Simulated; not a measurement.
# ZrSi3O8: results and run times by method

The system is a crystal of composition ZrSi3O8. A run at the HSE06 level (12 atoms, 4×4×2 k mesh) finished in 61 s, on one NVIDIA H100 GPU and 2 threads of an AMD EPYC 7R13 (Zen 3). Every run below took under five minutes.

Cell: 12 atoms, space group Cm, edges of 5.167, 5.167 and 7.261 Å, angles of 109.1°, 109.1° and 41°, 9.94 Å³ per atom. Single points with forces, stress and bands on a path, run with an electronic-structure code. Settings: no spin polarisation. Each one ran with one NVIDIA H100 GPU and 2 threads of an AMD EPYC 7R13 (Zen 3).

| Method | Basis | k mesh | Gap (eV) | Pressure (GPa) | Largest force (eV/Å) | Wall time | Notes |
| --- | --- | --- | --- | --- | --- | --- | --- |
| PBE | PAW, 420 eV | 8×8×4 | 4.10 | 6.6 | 0.306 | 11 s |  |
| r²SCAN | PAW, 500 eV | 8×8×4 | 4.58 | 0.0 | 0.004 | 7.5 s |  |
| HSE06 | PAW, 420 eV | 4×4×2 | 5.76 | −1.7 | 0.187 | 61 s | also fields on a grid |
| PBE0 | PAW, 420 eV | 4×4×2 | 6.53 | −1.7 | 0.180 | 70 s |  |

No ratio to PBE is drawn for r²SCAN, HSE06 or PBE0, since the runs differ in settings.

Starting cell: 12 atoms, space group Cm, edges of 5.235, 5.235 and 7.317 Å, angles of 109.3°, 109.3° and 40.9°, 10.25 Å³ per atom. Relaxation of cell and atoms, computed with an electronic-structure code. Settings: plane waves to 500 eV with PAW; an 8×8×4 k mesh; no spin polarisation. r²SCAN took 36 s on one NVIDIA H100 GPU and 2 threads of an AMD EPYC 7R13 (Zen 3). Result: relaxed volume 9.94 Å³/atom, gap 4.58 eV.

Times are wall-clock times, each measured once on a shared host, where other jobs can slow it. Other jobs may have used the GPU too. The program was a development build of December 2026, and later builds may differ in speed. Gaps are read on the k mesh, which can miss the band edges. The results hold for the settings shown, and need not be converged.
